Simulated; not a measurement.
# What PBE and CCSD(T) cost for CH8O2Si2

CH8O2Si2 (SMILES OC(O)[SiH2][SiH3]) has 13 atoms, and is taken here as neutral and with spin multiplicity 1. A run at the CCSD(T)/def2-TZVPP level (289 basis functions) took 5.5 min, on 4 threads of an Arm Neoverse V1. Every run below took under ten minutes.

Neighbour distances include: Si–Si 2.34 Å, Si–C 1.92 Å, C–O 1.40 to 1.41 Å, Si–H 1.49 Å. Single points, computed with an electronic-structure code. Each run used 4 threads of an Arm Neoverse V1.

| Method | Basis | Energy (hartree) | Correlation energy (hartree) | HOMO–LUMO gap (eV) | Dipole (D) | Wall time | Notes |
| --- | --- | --- | --- | --- | --- | --- | --- |
| PBE-D4 | def2-TZVPP (289 functions) | −771.92303 | – | 5.59 | 0.73 | 3.5 s | also forces |
| r²SCAN-D4 | def2-TZVPP (289 functions) | −772.28153 | – | 6.17 | 0.68 | 6.5 s | also forces |
| B3LYP-D4 | def2-TZVPP (289 functions) | −772.49811 | – | 7.48 | 0.59 | 7.0 s | also forces |
| PBE0-D4 | def2-TZVPP (289 functions) | −771.98630 | – | 7.87 | – | 4.5 s |  |
| ωB97X-V | def2-TZVPP (289 functions) | −772.28104 | – | 12.27 | – | 11 s |  |
| B2PLYP | def2-TZVPP (289 functions) | −772.05040 | – | – | – | 8.0 s | 13 frozen orbitals |
| MP2 | def2-QZVPP (551 functions) | −771.20047 | −0.97489 | – | – | 41 s | 13 frozen orbitals |
| CCSD(T) | def2-TZVPP (289 functions) | −771.19456 | −0.99576 | – | – | 5.5 min | 13 frozen orbitals |

At the same numerical settings on the same kind of machine, r²SCAN-D4/def2-TZVPP took about 1.9 times as long as PBE-D4/def2-TZVPP, and B3LYP-D4/def2-TZVPP about 2.0 times. No ratio to PBE-D4/def2-TZVPP is drawn for the other higher levels, since the runs differ in settings.

The CCSD(T)/def2-TZVPP run was launched with `dft run in.yaml --threads 4 --pin off --events-out ev --progress --plain --max-ram 10444MiB`.

Each time is the wall time of a single run on a host shared with other jobs, which makes it rough. The program was a development build of December 2026, and later builds may differ in speed. Unless noted, its times include a search for a lower state from other starts. Results belong to these settings; their convergence is not shown here.
